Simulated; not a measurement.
# Timings for HfNH3: PBE, RPA@PBE and more

HfNH3 has 5 atoms, and is taken here as neutral and with spin multiplicity 5, which need not be its ground state. A run at the RPA@PBE/def2-SVP level (61 basis functions) finished in 58 s, on 1 thread of an AMD EPYC 7R13 (Zen 3).

Neighbour distances: Hf–N 2.35 Å, N–H 1.02 Å. Single points, run with an electronic-structure code. Settings: def2-SVP (61 functions); unrestricted; core potential. Each one ran with 1 thread of an AMD EPYC 7R13 (Zen 3).

| Method | Energy (hartree) | Correlation energy (hartree) | Dipole (D) | Wall time | Notes |
| --- | --- | --- | --- | --- | --- |
| PBE | −104.29533 | – | – | 48 s |  |
| r²SCAN | −104.34154 | – | 5.04 | 2.0 min | also forces |
| HF | −103.49324 | – | – | 14 s |  |
| B3LYP | −104.36031 | – | – | 38 s |  |
| PBE0 | −104.26963 | – | 5.02 | 21 s | also forces |
| ωB97X-V | −104.27079 | – | – | 3.8 min |  |
| B2PLYP | −104.09807 | – | – | 45 s | 5 frozen orbitals |
| RPA@PBE | −103.87745 | −0.40666 | – | 58 s | 5 frozen orbitals |

No ratio to PBE is drawn for the higher levels, because of different settings or searches for a lower state. A busy host probably lengthened several of these runs.

The RPA@PBE run was launched with `dft run in.yaml --threads 1 --pin off --events-out ev --progress --plain --max-ram 2816MiB --backend cpu`.

Times are wall-clock times, each measured once on a shared host, where other jobs can slow it. The program was a development build of December 2026, and later builds may differ in speed. Unless noted, its times include a search for a lower state from other starts. Results belong to these settings; their convergence is not shown here.
